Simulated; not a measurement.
# C2H5B at 5 levels of theory: results, times and hardware

C2H5B (SMILES B1CC1) has 8 atoms, and is taken here as neutral and with spin multiplicity 1. A run at the CCSD(T)/def2-TZVPP level (163 basis functions) finished in 5.2 min, on 2 threads of an AMD EPYC. Every run below took under ten minutes.

Neighbour distances: C–C 1.55 Å, B–C 1.52 to 1.53 Å, C–H 1.09 to 1.12 Å, B–H 1.16 Å. The geometry need not be a minimum. Single points with forces, run with an electronic-structure code. Settings: def2-TZVPP (163 functions). Hardware for each run: 2 threads of an AMD EPYC.

| Method | Energy (hartree) | Correlation energy (hartree) | HOMO–LUMO gap (eV) | Dipole (D) | Wall time | Notes |
| --- | --- | --- | --- | --- | --- | --- |
| PBE-D4 | −103.88483 | – | – | 0.28 | 3.8 s |  |
| r²SCAN-D4 | −103.97003 | – | – | 0.23 | 6.0 s |  |
| PBE0-D4 | −103.90566 | – | 6.13 | 0.19 | 4.5 s |  |
| ωB97M-V | −103.97781 | – | – | 0.14 | 11 s |  |
| CCSD(T) | −103.78652 | −0.48676 | – | – | 5.2 min | 3 frozen orbitals |

With matching settings and hardware, r²SCAN-D4 took about 1.6 times as long as PBE-D4, ωB97M-V about 2.9 times and CCSD(T) about 81 times.

The CCSD(T) run was launched with `dft run in.yaml --threads 2 --pin off --events-out ev --progress --plain --max-ram 3481MiB`.

Each time is the wall time of a single run on a host shared with other jobs, which makes it rough. The times of the program are those of a development build of December 2026. Unless noted, its times include a search for a lower state from other starts. The results hold for the settings shown, and need not be converged.
